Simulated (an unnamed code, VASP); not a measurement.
# What PBE and r²SCAN cost for Be2CoS4

The system is a crystal of composition Be2CoS4. A run at the r²SCAN level (14 atoms, 6×6×6 k mesh) took 21 min in VASP, with 1 MPI rank on an AMD EPYC (Zen 5).

Cell: 14 atoms, space group Fd-3m, edges of 6.774 Å, angles of 60°, 15.70 Å³ per atom. Single point with forces and stress, computed with VASP 6.6.1. Settings: plane waves to 660 eV with PAW (Be, Co, S); a 6×6×6 k mesh; no spin polarisation. r²SCAN took 21 min with 1 MPI rank on an AMD EPYC (Zen 5). Result: no gap, pressure −7.3 GPa, largest force 0.955 eV/Å.

The forces show that the atoms are well away from equilibrium. The time of r²SCAN includes a first step with PBE, which took 5.7 min.

Another cell: 14 atoms, space group Fd-3m, edges of 6.807 Å, angles of 60°, 15.93 Å³ per atom. Single point with forces, stress, bands on a path, DOS, Bader charges, populations and fields on a grid, computed with the unnamed code. Settings: plane waves to 420 eV with PAW; a 6×6×6 k mesh; no spin polarisation; started from an earlier run; PBE. Result: no gap, pressure −7.4 GPa, largest force 0.777 eV/Å.

The forces show that the atoms are well away from equilibrium.

Each step of the r²SCAN run was launched with `mpirun -np 1 vasp_std > vasp.out`.

Each time is the wall time of a single run on a host shared with other jobs, which makes it rough. The unnamed code was a development build of December 2026. The results hold for the settings shown, and need not be converged.
